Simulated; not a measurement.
# Timings for AlBSiNH6: r²SCAN, CCSD(T) and more

AlBSiNH6 (SMILES B=[N+]([AlH2])[SiH3]) has 10 atoms, and is taken here with a charge of +1 and with spin multiplicity 1. A run at the CCSD(T)/def2-SVP level (94 basis functions) took 2.0 s, on 2 threads of an Intel Xeon 6975P-C (Granite Rapids). Every run below took under ten seconds.

Neighbour distances include: Si–N 1.87 Å, Al–N 1.94 Å, B–N 1.30 Å, Si–H 1.48 Å. Single points, run with an electronic-structure code. Each run used 2 threads of an Intel Xeon 6975P-C (Granite Rapids).
- PBE0 (def2-TZVPD, 214 functions; also forces): 3.6 s; energy −614.60167 hartree, HOMO–LUMO gap 6.98 eV
- MP2 (def2-TZVPP, 230 functions; 12 frozen orbitals): 2.3 s; energy −613.82425 hartree, correlation energy −0.47893 hartree
- CCSD(T) (def2-SVP, 94 functions; 12 frozen orbitals): 2.0 s; energy −613.51580 hartree, correlation energy −0.45257 hartree

No ratio to PBE0/def2-TZVPD is drawn for MP2/def2-TZVPP or CCSD(T)/def2-SVP, since the runs differ in settings.

Another geometry was used too. Neighbour distances include: Si–N 1.90 Å, Al–N 1.92 Å, B–N 1.29 Å, Si–H 1.46 to 1.47 Å. Single point, run with an electronic-structure code. Settings: def2-SVP (94 functions); no search from other starts. r²SCAN-D4 took 0.82 s on 2 threads of an Intel Xeon 6975P-C (Granite Rapids). Result: energy −614.55395 hartree, HOMO–LUMO gap 5.17 eV.

The CCSD(T)/def2-SVP run was launched with `dft run input.yaml --threads 2 --pin off --max-ram 4350MiB --events-out events.jsonl --progress --plain --runs-dir runs`.

Each time is the wall time of a single run on a shared host, where other jobs can slow it. The times of the program are those of a development build of December 2026. Unless noted, its times include a search for a lower state from other starts. Results belong to these settings; their convergence is not shown here.
